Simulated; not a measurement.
# The cost of calculations on Ag2Cl

Ag2Cl has 3 atoms, and is taken here with a charge of +1 and with spin multiplicity 3, which need not be its ground state. A run at the PBE0-D4/def2-TZVP level (117 basis functions) needed 11 s, on 4 threads of an Arm Neoverse V1. Every run below took under a minute.

Neighbour distances: Ag–Ag 2.72 Å, Ag–Cl 2.51 Å. Single points, computed with an electronic-structure code. Settings: def2-TZVP (117 functions); unrestricted; no search from other starts; core potential. Each run used 4 threads of an Arm Neoverse V1.

| Method | Energy (hartree) | Wall time | Notes |
| --- | --- | --- | --- |
| PBE-D4 | −753.72608 | 3.9 s | started from an earlier run |
| r²SCAN-D4 | −753.95049 | 11 s | started from an earlier run |
| PBE0-D4 | −753.71408 | 11 s |  |

No ratio to PBE-D4 is drawn for r²SCAN-D4 or PBE0-D4, because of different settings or a start from an earlier run.

The PBE0-D4 run was launched with `dft run in.yaml --threads 4 --pin off --events-out ev --progress --plain --max-ram 3916MiB`.

Times are wall-clock times, each measured once on a host shared with other jobs, which makes it rough. The times of the program are those of a development build of December 2026. Results belong to these settings; their convergence is not shown here.
